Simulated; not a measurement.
# The cost of calculations on BeHf31O63

The system is a supercell of composition BeHf31O63. A run at the HSE06 level (95 atoms, 1×1×1 k mesh) needed 26 s, on one NVIDIA H100 GPU and 4 threads of an AMD EPYC 7R13 (Zen 3). Every run below took under a minute.

Cell: 95 atoms, edges of 10.323, 10.425 and 10.705 Å, angles of 90°, 99.7° and 90°, 11.96 Å³ per atom. Single points with forces, run with an electronic-structure code. Settings: no spin polarisation. Each run used one NVIDIA H100 GPU and 4 threads of an AMD EPYC 7R13 (Zen 3).

| Method | Basis | k mesh | Gap (eV) | Largest force (eV/Å) | Wall time |
| --- | --- | --- | --- | --- | --- |
| PBE | PAW (an earlier set), 420 eV | 1×1×1 shifted | 3.59 | 0.030 | 9.2 s |
| r²SCAN | PAW (an earlier set), 500 eV | 1×1×1 | 3.80 | 0.208 | 17 s |
| HSE06 | PAW (an earlier set), 420 eV | 1×1×1 | 4.85 | 0.324 | 26 s |

No ratio to PBE is drawn for r²SCAN or HSE06, since the runs differ in settings.

Times are wall-clock times, each measured once on a host shared with other jobs, which makes it rough. Other jobs may have used the GPU too. The times of the program are those of a development build of December 2026. Gaps lie between the cell's highest filled and lowest empty level on the k mesh. Results belong to these settings; their convergence is not shown here.
